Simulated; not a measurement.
# What PBE and r²SCAN cost for ZrZn3N3

The system is a crystal of composition ZrZn3N3. A run at the r²SCAN level (7 atoms, 10×10×10 k mesh) took 2.9 min, on 1 thread of an Arm Neoverse N1. Every run below took under ten minutes.

Cell: 7 atoms, space group I4mm, edges of 6.132 Å, angles of 140.3°, 140.3° and 57.4°, 13.32 Å³ per atom. Single points with forces and stress, computed with an electronic-structure code. Settings: a 10×10×10 k mesh; no spin polarisation. Each one ran with 1 thread of an Arm Neoverse N1.
- PBE (plane waves to 420 eV with PAW; also bands on a path, DOS, Bader charges, populations and fields on a grid): 7.2 min; no gap, pressure 0.0 GPa, largest force 0.001 eV/Å
- r²SCAN (plane waves to 500 eV with PAW): 2.9 min; no gap, pressure −3.5 GPa, largest force 0.205 eV/Å

No ratio is drawn from the two times, since the runs differ in settings.

The r²SCAN run was launched with `dft run input.yaml --threads 1 --pin off --max-ram 2560MiB --backend cpu --events-out ev --progress --plain --runs-dir out`.

Each time is the wall time of a single run on a shared host, where other jobs can slow it. The times of the program are those of a development build of December 2026. The results hold for the settings shown, and need not be converged.
